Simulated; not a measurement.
# C6H2N4 at 3 levels of theory: results, times and hardware

C6H2N4 (SMILES N#Cc1cnc(C#N)cn1) has 12 atoms, and is taken here as neutral and with spin multiplicity 1. A run at the CCSD(T)/def2-SVP level (150 basis functions) took 2.5 min, on 2 threads of an Intel Xeon at 2.5 GHz (Skylake/Cascade Lake). Every run below took under five minutes.

Neighbour distances: C–N 1.16 to 1.34 Å, C–C 1.41 to 1.44 Å, C–H 1.09 Å. Single points, computed with an electronic-structure code. Hardware for each run: 2 threads of an Intel Xeon at 2.5 GHz (Skylake/Cascade Lake).
- MP2 (def2-TZVPP, 338 functions; 10 frozen orbitals): 63 s; energy −447.95033 hartree, correlation energy −1.66535 hartree
- CCSD(T) (def2-SVP, 150 functions; 10 frozen orbitals): 2.5 min; energy −447.23683 hartree, correlation energy −1.45994 hartree

No ratio is drawn from the two times, since the runs differ in settings.

Another geometry was used too. Neighbour distances: C–N 1.14 to 1.33 Å, C–C 1.40 to 1.42 Å, C–H 1.08 Å. Single point, computed with an electronic-structure code. Settings: def2-SVP (150 functions); no search from other starts. r²SCAN-D4 took 6.0 s on 2 threads of an Intel Xeon at 2.5 GHz (Skylake/Cascade Lake). Result: energy −448.19977 hartree, HOMO–LUMO gap 3.19 eV.

The CCSD(T)/def2-SVP run was launched with `dft run input.yaml --threads 2 --pin off --max-ram 5220MiB --events-out events.jsonl --progress --plain --runs-dir runs`.

Each time is the wall time of a single run on a host shared with other jobs, which makes it rough. The program was a development build of December 2026, and later builds may differ in speed. Unless noted, its times include a search for a lower state from other starts. The results hold for the settings shown, and need not be converged.
